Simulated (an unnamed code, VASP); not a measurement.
# Ba2HfO4 at 2 levels of theory: results, times and hardware

The system is a crystal of composition Ba2HfO4. A relaxation of cell and atoms at the r²SCAN+rVV10 level (7 atoms, 6×6×6 k mesh) finished in 2.2 min in the unnamed code, on 4 threads of an Intel Xeon Platinum 8259CL (Cascade Lake).

Starting cell: 7 atoms, space group I-42m, edges of 6.317 Å, angles of 121.2°, 121.2° and 88°, 25.00 Å³ per atom. Relaxation of cell and atoms, computed with the unnamed code. Settings: plane waves to 500 eV with PAW; a 6×6×6 k mesh; no spin polarisation. r²SCAN+rVV10 took 2.2 min on 4 threads of an Intel Xeon Platinum 8259CL (Cascade Lake). Result: relaxed volume 25.09 Å³/atom, gap 3.62 eV.

The cell is the same as at the start above. Single point with forces and stress, computed with VASP 6.6.1. Settings: plane waves to 600 eV with PAW (Ba_sv, Hf_pv, O); a 6×6×6 k mesh; no spin polarisation; PBEsol with 1 MPI rank on an Intel Xeon. Result: gap 3.29 eV, pressure 0.7 GPa, largest force 0.198 eV/Å.

The r²SCAN+rVV10 run was launched with `dft run input.yaml --threads 4 --pin off --max-ram 4608MiB --backend cpu --events-out ev --progress --plain --runs-dir out`.

Times are wall-clock times, each measured once on a host shared with other jobs, which makes it rough. The times of the unnamed code are those of a development build of December 2026. Gaps are read on the k mesh, which can miss the band edges. Results belong to these settings; their convergence is not shown here.
